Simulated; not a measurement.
# How long does BHLYP take for BH3SOCl2?

BH3SOCl2 has 8 atoms, and is taken here as neutral and with spin multiplicity 1. A geometry optimisation at the BHLYP-D4/def2-SVP level (97 basis functions) finished in 37 s, on 2 threads of an Intel Xeon Platinum 8259CL (Cascade Lake).

Neighbour distances at the start include: B–Cl 1.77 Å, B–S 1.87 Å, B–O 1.33 Å, Cl–H 1.33 Å. No bond of normal length joins BH2SOCl and HCl, which come within 2.60 Å. Geometry optimisation, run with an electronic-structure code. Settings: def2-SVP (97 functions). BHLYP-D4 took 37 s on 2 threads of an Intel Xeon Platinum 8259CL (Cascade Lake). Result: energy −1420.07184 hartree, dipole 1.53 D.

Neighbour distances at the start include: B–Cl 1.78 Å, B–S 1.87 Å, B–O 1.35 Å, Cl–H 1.34 Å. No bond of normal length joins BH2SOCl and HCl, which come within 2.59 Å. Geometry optimisation, computed with an electronic-structure code. Settings: def2-SVP (97 functions). PBE took 18 s on 2 threads of an Arm Neoverse V1. Result: energy −1419.44263 hartree, dipole 2.14 D.

The BHLYP-D4 run was launched with `dft run input.yaml --threads 2 --pin off --max-ram 3072MiB --backend cpu --events-out ev --progress --plain --runs-dir out`.

Times are wall-clock times, each measured once on a shared host, where other jobs can slow it. The times of the program are those of a development build of December 2026. Unless noted, its times include a search for a lower state from other starts. The results hold for the settings shown, and need not be converged.
